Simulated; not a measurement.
# How long does PBE0 take for C16H10?

C16H10 has 26 atoms, and is taken here with a charge of +1 and with spin multiplicity 2. A run at the PBE0-D4/def2-SVP level (274 basis functions) took 32 s, on 4 threads of an Arm Neoverse V2.

Neighbour distances: C–C 1.38 to 1.48 Å, C–H 1.10 Å. Single points, computed with an electronic-structure code. Settings: def2-SVP (274 functions); unrestricted; no search from other starts. Each run used 4 threads of an Arm Neoverse V2.

| Method | Energy (hartree) | Wall time | Notes |
| --- | --- | --- | --- |
| PBE-D4 | −614.21936 | 14 s | started from an earlier run |
| PBE0-D4 | −614.25689 | 32 s |  |

No cost ratio is given, since the runs differ in settings. ⟨S²⟩ of the unrestricted determinant reaches 0.93, against 0.75 for a pure spin state.

The PBE0-D4 run was launched with `dft run in.yaml --threads 4 --pin off --events-out ev --progress --plain --max-ram 6963MiB`.

Times are wall-clock times, each measured once on a host shared with other jobs, which makes it rough. The program was a development build of December 2026, and later builds may differ in speed. The results hold for the settings shown, and need not be converged.
